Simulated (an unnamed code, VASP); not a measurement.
# LuIn2O4I: results and run times by method

The system is a crystal of composition LuIn2O4I. A run at the r²SCAN level (8 atoms, 5×5×2 k mesh) needed 19 s in the unnamed code, on 1 thread of an Arm Neoverse V2.

Starting cell: 8 atoms, space group P4/mmm, edges of 3.732, 3.732 and 9.201 Å, angles of 90°, 16.02 Å³ per atom. Relaxation of cell and atoms, run with VASP 6.6.1. Settings: plane waves to 600 eV with PAW (I, In_d, Lu, O); a 5×5×2 k mesh; no spin polarisation; PBEsol with 1 MPI rank on an Intel Xeon. Result: relaxed volume 16.71 Å³/atom, gap 0.20 eV.

Another cell: 8 atoms, space group P4/mmm, edges of 3.767, 3.767 and 9.286 Å, angles of 90°, 16.47 Å³ per atom. Single point with forces and stress, run with the unnamed code. Settings: plane waves to 500 eV with PAW; a 5×5×2 k mesh; no spin polarisation. r²SCAN took 19 s on 1 thread of an Arm Neoverse V2. Result: no gap, pressure 0.2 GPa, largest force 2.517 eV/Å.

The forces show that the atoms are well away from equilibrium.

The r²SCAN run was launched with `dft run input.yaml --threads 1 --pin off --max-ram 2560MiB --backend cpu --events-out ev --progress --plain --runs-dir out`.

Each time is the wall time of a single run on a host shared with other jobs, which makes it rough. The times of the unnamed code are those of a development build of December 2026. Gaps are read on the k mesh, which can miss the band edges. The results hold for the settings shown, and need not be converged.
